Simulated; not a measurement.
What PBEsol and HSE06 cost for In5Al3As8

The system is a periodic cell of composition In5Al3As8. A run at the HSE06 level (64 atoms, 1×1×1 shifted k mesh) needed 70 s, on one NVIDIA H100 GPU and 4 threads of an AMD EPYC 7R13 (Zen 3). Every run below took under five minutes.

Cell: 64 atoms, space group Cc, edges of 11.847 Å, angles of 90°, 25.98 Å³ per atom. Single point with forces, populations and analysis of states, run with an electronic-structure code. Settings: plane waves to 420 eV with PAW; a 1×1×1 shifted k mesh; no spin polarisation; symmetry off. HSE06 took 70 s on one NVIDIA H100 GPU and 4 threads of an AMD EPYC 7R13 (Zen 3). Result: gap 2.34 eV, largest force 0.037 eV/Å.

Starting cell: 64 atoms, space group P1, edges of 11.861 Å, angles of 90°, 26.07 Å³ per atom. Relaxation of the atoms and part of the cell, run with an electronic-structure code. Further output: populations. Settings: plane waves to 420 eV with PAW; a 1×1×1 shifted k mesh; no spin polarisation; symmetry off. PBEsol took 13 s on one NVIDIA H100 GPU and 4 threads of an AMD EPYC 7R13 (Zen 3). Result: relaxed volume 25.98 Å³/atom, gap 1.49 eV.

The HSE06 run was launched with:
    dft run in.yaml --threads 4 --pin off --max-ram 42750MiB --runs-dir r --events-out ev --progress --plain --backend cuda --devices 0, --max-vram 37GiB

Times are wall-clock times, each measured once on a host shared with other jobs, which makes it rough. Other jobs may have used the GPU too. The times of the program are those of a development build of December 2026. Gaps are read on the k mesh, which can miss the band edges. Results belong to these settings; their convergence is not shown here.
